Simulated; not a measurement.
# C2H9GeN at 3 levels of theory: results, times and hardware

C2H9GeN has 13 atoms, and is taken here as neutral and with spin multiplicity 3, which need not be its ground state. A run at the PBE0-D4/def2-TZVP level (195 basis functions) finished in 8.5 s, on 4 threads of an Intel Xeon at 2.5 GHz. Every run below took under a minute.

Neighbour distances: Ge–N 1.86 Å, C–N 1.45 Å, Ge–H 1.55 to 1.57 Å, C–H 1.11 to 1.12 Å. Single points, computed with an electronic-structure code. Settings: def2-TZVP (195 functions); unrestricted; no search from other starts. Each run used 4 threads of an Intel Xeon at 2.5 GHz.
- PBE-D4 (started from an earlier run): 5.5 s; energy −2212.73778 hartree
- r²SCAN-D4 (started from an earlier run): 10 s; energy −2213.13904 hartree
- PBE0-D4: 8.5 s; energy −2212.80449 hartree

No ratio to PBE-D4 is drawn for r²SCAN-D4 or PBE0-D4, because of different settings or a start from an earlier run.

The PBE0-D4 run was launched with `dft run in.yaml --threads 4 --pin off --events-out ev --progress --plain --max-ram 3916MiB`.

Each time is the wall time of a single run on a shared host, where other jobs can slow it. The program was a development build of December 2026, and later builds may differ in speed. Results belong to these settings; their convergence is not shown here.
